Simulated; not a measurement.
C8H18MoO3 at 3 levels of theory: results, times and hardware

C8H18MoO3 has 30 atoms, and is taken here with a charge of +1 and with spin multiplicity 2. A run at the PBE0-D4/def2-SVP level (275 basis functions) took 2.1 min, on 4 threads of an Arm Neoverse V2. Every run below took under five minutes.

Neighbour distances include: Mo–O 1.89 Å, Mo–C 1.75 Å, C–O 1.40 Å, C–C 1.50 to 1.55 Å. Single points, computed with an electronic-structure code. Settings: def2-SVP (275 functions); unrestricted; no search from other starts; core potential. Hardware for each run: 4 threads of an Arm Neoverse V2.

Method     Energy (hartree)  Wall time  Notes
PBE-D4     −608.32276        39 s       started from an earlier run
revPBE-D4  −608.91332        41 s       started from an earlier run
PBE0-D4    −608.29512        2.1 min

No ratio to PBE-D4 is drawn for PBE0-D4, since the runs differ in settings.

The PBE0-D4 run was launched with:
    dft run in.yaml --threads 4 --pin off --events-out ev --progress --plain --max-ram 6963MiB

Each time is the wall time of a single run on a shared host, where other jobs can slow it. The times of the program are those of a development build of December 2026. The results hold for the settings shown, and need not be converged.
